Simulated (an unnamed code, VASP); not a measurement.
How long does r²SCAN take for Ca2ZrSe4?

The system is a crystal of composition Ca2ZrSe4. A relaxation of cell and atoms at the r²SCAN+rVV10 level (7 atoms, 6×6×6 k mesh) took 2.0 h in VASP, with 1 MPI rank on an AMD EPYC (Zen 5).

Starting cell: 7 atoms, space group I4/mmm, edges of 7.036 Å, angles of 133.3°, 133.3° and 68.2°, 25.92 Å³ per atom. Relaxation of cell and atoms, run with VASP 6.6.1. Settings: plane waves to 550 eV with PAW (Ca_sv, Se, Zr_sv); a 6×6×6 k mesh; no spin polarisation. r²SCAN+rVV10 took 2.0 h with 1 MPI rank on an AMD EPYC (Zen 5). Result: relaxed volume 26.61 Å³/atom, gap 0.45 eV.

The time of r²SCAN+rVV10 includes a first relaxation with PBE, which took 22 min.

Starting cell: 7 atoms, space group I4/mmm, edges of 9.113 Å, angles of 145.2°, 145.2° and 50°, 34.98 Å³ per atom. Relaxation of cell and atoms, computed with the unnamed code. Settings: plane waves to 420 eV with PAW; a 4×4×4 k mesh; no spin polarisation; PBE. Result: relaxed volume 28.51 Å³/atom, no gap.

Each step of the r²SCAN+rVV10 run was launched with:
    mpirun -np 1 vasp_std > vasp.out

Each time is the wall time of a single run on a shared host, where other jobs can slow it. The unnamed code was a development build of December 2026. Gaps are read on the k mesh, which can miss the band edges. The results hold for the settings shown, and need not be converged.
